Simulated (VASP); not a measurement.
# Timings for SnBi2O4I: PBE and r²SCAN

The system is a crystal of composition SnBi2O4I. A run at the r²SCAN level (8 atoms, 9×9×4 k mesh) finished in 24 min in VASP, with 1 MPI rank on an AMD EPYC (Zen 4).

Cell: 8 atoms, space group P4/mmm, edges of 3.868, 3.868 and 9.486 Å, angles of 90°, 17.74 Å³ per atom. Single point with forces and stress, computed with VASP 6.6.1. Settings: plane waves to 660 eV with PAW (Bi_d, I, O, Sn_d); a 9×9×4 k mesh; no spin polarisation. r²SCAN took 24 min with 1 MPI rank on an AMD EPYC (Zen 4). Result: no gap, pressure 4.8 GPa, largest force 0.348 eV/Å.

The time of r²SCAN includes a first step with PBE, which took 6.1 min.

Another cell: 8 atoms, space group P4/mmm, edges of 3.907, 3.907 and 9.470 Å, angles of 90°, 18.07 Å³ per atom. Single point with forces, stress and fields on a grid, computed with VASP 6.6.1. Settings: plane waves to 600 eV with PAW (Bi_d, I, O, Sn_d); a 5×5×2 k mesh; no spin polarisation. PBE took 65 s with 1 MPI rank on an Intel Xeon (Emerald Rapids). Result: no gap, pressure 4.9 GPa, largest force 0.691 eV/Å.

The forces show that the atoms are well away from equilibrium.

Each step of the r²SCAN run was launched with `mpirun -np 1 vasp_std > vasp.out`.

Each time is the wall time of a single run on a shared host, where other jobs can slow it. Results belong to these settings; their convergence is not shown here.
